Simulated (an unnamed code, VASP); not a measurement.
# GdBr3: results and run times by method

The system is a crystal of composition GdBr3. A run at the HSE06 level (4 atoms, 4×4×4 k mesh) finished in 1.8 min in the unnamed code, on 2 threads of an Arm Neoverse V2, building on an earlier run.

Cell: 4 atoms, space group Pm-3m, edges of 5.662 Å, angles of 90°, 45.37 Å³ per atom. Single points with forces, stress and populations, run with the unnamed code. Settings: plane waves to 420 eV with PAW; a 4×4×4 k mesh; spin-polarised. Each run used 2 threads of an Arm Neoverse V2.

| Method | Gap (eV) | Pressure (GPa) | Net moment (μB) | Wall time | Notes |
| --- | --- | --- | --- | --- | --- |
| PBE+U | 2.92 | 0.0 | 7.00 | 6.0 s | U = 6 eV on Gd |
| HSE06 | 4.10 | −0.4 | 7.00 | 1.8 min | started from an earlier run; also fields on a grid |

No ratio is drawn from the two times, since the runs differ in settings. From PBE+U to HSE06 the gap goes from 2.92 to 4.10 eV.

Another cell: 4 atoms, space group Pm-3m, edges of 5.653 Å, angles of 90°, 45.16 Å³ per atom. Single points with populations, run with VASP 6.6.1. Settings: a 6×6×6 k mesh; spin-polarised.

| Method | Basis | Gap (eV) | Pressure (GPa) | Net moment (μB) |
| --- | --- | --- | --- | --- |
| PBE | PAW (Br, Gd), 600 eV | 1.72 | 0.0 | 7.00 |
| r²SCAN | PAW (Br, Gd), 800 eV | 2.83 | −0.4 | 7.00 |

The HSE06 run was launched with `dft run input.yaml --threads 2 --pin off --max-ram 2662MiB --backend cpu --events-out ev --progress --plain --runs-dir out`.

Each time is the wall time of a single run on a host shared with other jobs, which makes it rough. The unnamed code was a development build of December 2026, and later builds may differ in speed. With spin, its times can include a search for a lower state. Gaps are read on the k mesh, which can miss the band edges. Results belong to these settings; their convergence is not shown here.
